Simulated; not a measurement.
# The cost of calculations on C2H3Ga

C2H3Ga (SMILES C=[CH][Ga]) has 6 atoms, and is taken here as neutral and with spin multiplicity 3, which need not be its ground state. A run at the CCSD(T)/def2-TZVPP level (152 basis functions) took 2.3 min, on 1 thread of an Intel Xeon 6975P-C (Granite Rapids). Every run below took under five minutes.

Neighbour distances: Ga–C 2.12 Å, C–C 1.42 Å, C–H 1.09 Å. Single points, run with an electronic-structure code. Settings: unrestricted. Each run used 1 thread of an Intel Xeon 6975P-C (Granite Rapids).

| Method | Basis | Energy (hartree) | Wall time | Notes |
| --- | --- | --- | --- | --- |
| r²SCAN-D4 | def2-SVP (75 functions) | −2002.37410 | 1.8 s | no search from other starts |
| HF | STO-3G (31 functions) | −1977.41282 | 2.2 s |  |

No ratio is drawn from the two times, since the runs differ in settings. ⟨S²⟩ of the unrestricted determinant reaches 3.06, against 2.00 for a pure spin state.

Another geometry was used too. Neighbour distances: Ga–C 2.11 Å, C–C 1.40 Å, C–H 1.11 Å. Single point, computed with an electronic-structure code. Settings: def2-TZVPP (152 functions); unrestricted. CCSD(T) (11 frozen orbitals) took 2.3 min on 1 thread of an Intel Xeon 6975P-C (Granite Rapids). Result: energy −2001.18987 hartree, correlation energy −0.54359 hartree.

Another geometry was used too. Neighbour distances: Ga–C 2.05 Å, C–C 1.35 Å, C–H 1.11 Å. Single point, run with an electronic-structure code. Settings: def2-TZVPD (155 functions); unrestricted. PBE0 took 21 s on 1 thread of an Intel Xeon 6975P-C (Granite Rapids). Result: energy −2002.41102 hartree.

The CCSD(T)/def2-TZVPP run was launched with `dft run input.yaml --threads 1 --pin off --max-ram 2610MiB --events-out events.jsonl --progress --plain --runs-dir runs`.

Each time is the wall time of a single run on a host shared with other jobs, which makes it rough. The times of the program are those of a development build of December 2026. Unless noted, its times include a search for a lower state from other starts. The results hold for the settings shown, and need not be converged.
